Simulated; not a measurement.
# How long does CCSD(T) take for C4H12SSi?

C4H12SSi (SMILES CS[SiH2]C(C)C) has 18 atoms, and is taken here as neutral and with spin multiplicity 1. A run at the CCSD(T)/def2-SVP level (152 basis functions) took 32 s, on 4 threads of an Arm Neoverse V1. Every run below took under a minute.

Neighbour distances include: Si–S 2.16 Å, C–S 1.84 Å, Si–C 1.91 Å, C–C 1.53 to 1.54 Å. Single points, computed with an electronic-structure code. Each one ran with 4 threads of an Arm Neoverse V1.

| Method | Basis | Energy (hartree) | Correlation energy (hartree) | Wall time | Notes |
| --- | --- | --- | --- | --- | --- |
| MP2 | def2-TZVPP (376 functions) | −846.04600 | −1.01624 | 12 s | 14 frozen orbitals |
| CCSD(T) | def2-SVP (152 functions) | −845.54951 | −0.93211 | 32 s | 14 frozen orbitals |

No ratio is drawn from the two times, since the runs differ in settings.

Another geometry was used too. Neighbour distances include: Si–S 2.15 Å, C–S 1.82 Å, Si–C 1.91 Å, C–C 1.53 Å. Single point, computed with an electronic-structure code. Settings: def2-SVP (152 functions); no search from other starts. r²SCAN-D4 took 2.3 s on 4 threads of an Arm Neoverse V1. Result: energy −846.87132 hartree.

The CCSD(T)/def2-SVP run was launched with `dft run input.yaml --threads 4 --pin off --max-ram 7830MiB --events-out events.jsonl --progress --plain --runs-dir runs`.

Each time is the wall time of a single run on a shared host, where other jobs can slow it. The times of the program are those of a development build of December 2026. Unless noted, its times include a search for a lower state from other starts. The results hold for the settings shown, and need not be converged.
